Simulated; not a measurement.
# CHSi2 at 2 levels of theory: results, times and hardware

CHSi2 (SMILES [CH+]=[Si]=[Si]) has 4 atoms, and is taken here with a charge of +1 and with spin multiplicity 1. A run at the r²SCAN-D4/def2-SVP level (55 basis functions) finished in 0.85 s, on 1 thread of an Intel Xeon 6975P-C (Granite Rapids). Every run below took under ten seconds.

Neighbour distances: Si–Si 2.22 Å, Si–C 1.71 Å, C–H 1.07 Å. Single points, run with an electronic-structure code. Hardware for each run: 1 thread of an Intel Xeon 6975P-C (Granite Rapids).
- r²SCAN-D4 (def2-SVP, 55 functions; no search from other starts): 0.85 s; energy −616.89906 hartree, HOMO–LUMO gap 1.45 eV
- HF (STO-3G, 24 functions): 0.24 s; energy −608.73129 hartree

No cost ratio is given, since the runs differ in settings.

The r²SCAN-D4/def2-SVP run was launched with `dft run input.yaml --threads 1 --pin off --max-ram 2610MiB --events-out events.jsonl --progress --plain --runs-dir runs`.

Each time is the wall time of a single run on a host shared with other jobs, which makes it rough. The times of the program are those of a development build of December 2026. Unless noted, its times include a search for a lower state from other starts. Results belong to these settings; their convergence is not shown here.
